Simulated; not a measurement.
# Au2Te: results and run times by method

Au2Te has 3 atoms, and is taken here as neutral and with spin multiplicity 3, which need not be its ground state. A run at the RPA@PBE/def2-TZVP level (130 basis functions) needed 8.0 s, on 4 threads of an Arm Neoverse N1, building on an earlier run.

Neighbour distances: Au–Te 2.55 Å. Single points, computed with an electronic-structure code. Settings: def2-TZVP (130 functions); unrestricted; no search from other starts; core potential; started from an earlier run. Each one ran with 4 threads of an Arm Neoverse N1.

| Method | Energy (hartree) | Correlation energy (hartree) | Wall time | Notes |
| --- | --- | --- | --- | --- |
| PBE-D4 | −539.61880 | – | 3.7 s |  |
| revPBE-D4 | −539.76229 | – | 3.8 s |  |
| r²SCAN-D4 | −539.75293 | – | 9.0 s |  |
| HF | −536.61315 | – | 5.5 s |  |
| BHLYP-D4 | −539.19177 | – | 6.5 s |  |
| PBE0-D4 | −539.52920 | – | 6.5 s |  |
| r²SCAN0-D4 | −539.59586 | – | 13 s |  |
| PBE-QIDH | −538.97303 | – | 11 s | 4 frozen orbitals |
| MP2 | −537.90541 | −1.29226 | 7.0 s | 4 frozen orbitals |
| RPA@PBE | −538.19397 | −1.66001 | 8.0 s | 4 frozen orbitals |

No ratio to PBE-D4 is drawn for the higher levels, because of a start from an earlier run.

The RPA@PBE run was launched with `dft run in.yaml --threads 4 --pin off --events-out ev --progress --plain --max-ram 3916MiB`.

Times are wall-clock times, each measured once on a host shared with other jobs, which makes it rough. The times of the program are those of a development build of December 2026. The results hold for the settings shown, and need not be converged.
